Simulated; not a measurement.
# C2H8BMgS at 2 levels of theory: results, times and hardware

C2H8BMgS has 13 atoms, and is taken here with a charge of +1 and with spin multiplicity 1. A run at the r²SCAN-D4/def2-SVP level (118 basis functions) took 2.6 s, on 2 threads of an Arm Neoverse V2.

Neighbour distances include: Mg–S 2.60 Å, C–S 1.86 Å, B–S 2.00 Å, Mg–B 2.60 Å. Single points, run with an electronic-structure code. Hardware for each run: 2 threads of an Arm Neoverse V2.

| Method | Basis | Energy (hartree) | Wall time | Notes |
| --- | --- | --- | --- | --- |
| r²SCAN-D4 | def2-SVP (118 functions) | −703.46977 | 2.6 s | no search from other starts |
| HF | STO-3G (41 functions) | −693.99237 | 0.16 s |  |

No cost ratio is given, since the runs differ in settings.

The r²SCAN-D4/def2-SVP run was launched with `dft run input.yaml --threads 2 --pin off --max-ram 4350MiB --events-out events.jsonl --progress --plain --runs-dir runs`.

Each time is the wall time of a single run on a host shared with other jobs, which makes it rough. The times of the program are those of a development build of December 2026. Unless noted, its times include a search for a lower state from other starts. The results hold for the settings shown, and need not be converged.
